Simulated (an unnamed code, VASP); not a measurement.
What r²SCAN cost for NaCuI2

The system is a crystal of composition NaCuI2. A relaxation of cell and atoms at the r²SCAN+rVV10 level (8 atoms, 6×6×6 k mesh) took 99 s in the unnamed code, on 2 threads of an AMD EPYC 7R13 (Zen 3).

Starting cell: 8 atoms, space group I4_1/amd, edges of 7.229 Å, angles of 128.8°, 128.8° and 75.3°, 27.91 Å³ per atom. Relaxation of cell and atoms, run with the unnamed code. Settings: plane waves to 500 eV with PAW; a 6×6×6 k mesh; no spin polarisation. r²SCAN+rVV10 took 99 s on 2 threads of an AMD EPYC 7R13 (Zen 3). Result: relaxed volume 28.35 Å³/atom, gap 2.03 eV.

The cell is the same as at the start above. Single point with forces and stress, run with VASP 6.6.1. Settings: plane waves to 600 eV with PAW (Cu, I, Na_pv); a 6×6×6 k mesh; no spin polarisation; PBEsol. Result: gap 1.62 eV, pressure 0.0 GPa.

The r²SCAN+rVV10 run was launched with:
    dft run input.yaml --threads 2 --pin off --max-ram 20275MiB --backend cpu --events-out ev --progress --plain --runs-dir out

Times are wall-clock times, each measured once on a shared host, where other jobs can slow it. The times of the unnamed code are those of a development build of December 2026. Gaps are read on the k mesh, which can miss the band edges. The results hold for the settings shown, and need not be converged.
